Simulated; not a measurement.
# How long does HSE06 take for Cd16Ge16P31?

The system is a supercell of composition Cd16Ge16P31 with a charge of +3 per cell. A run at the HSE06 level (63 atoms, 1×1×1 shifted k mesh) finished in 28 s, on one NVIDIA GB200 GPU and 8 threads of an Arm Neoverse V2. Every run below took under a minute.

Cell: 63 atoms, edges of 11.427, 11.427 and 10.838 Å, angles of 90°, 22.46 Å³ per atom. Single point with forces, populations and analysis of states, run with an electronic-structure code. Settings: plane waves to 420 eV with PAW; a 1×1×1 shifted k mesh; no spin polarisation; symmetry off. HSE06 took 28 s on one NVIDIA GB200 GPU and 8 threads of an Arm Neoverse V2. Result: gap 1.46 eV, largest force 0.363 eV/Å.

Starting cell: 63 atoms, edges of 11.427, 11.427 and 10.838 Å, angles of 90°, 22.46 Å³ per atom. Its atoms' positions may differ from those above. Relaxation of the atoms, computed with an electronic-structure code. Further output: populations. Settings: plane waves to 420 eV with PAW; a 1×1×1 shifted k mesh; no spin polarisation; symmetry off. PBEsol took 6.2 s on one NVIDIA GB200 GPU and 8 threads of an Arm Neoverse V2. Result: gap 0.86 eV.

The HSE06 run was launched with `dft run in.yaml --threads 8 --pin off --max-ram 118750MiB --runs-dir r --events-out ev --progress --plain --backend cuda --devices 0, --max-vram 170GiB`.

Times are wall-clock times, each measured once on a shared host, where other jobs can slow it. Other jobs may have used the GPU too. The times of the program are those of a development build of December 2026. Gaps lie between the cell's highest filled and lowest empty level on the k mesh. The results hold for the settings shown, and need not be converged.
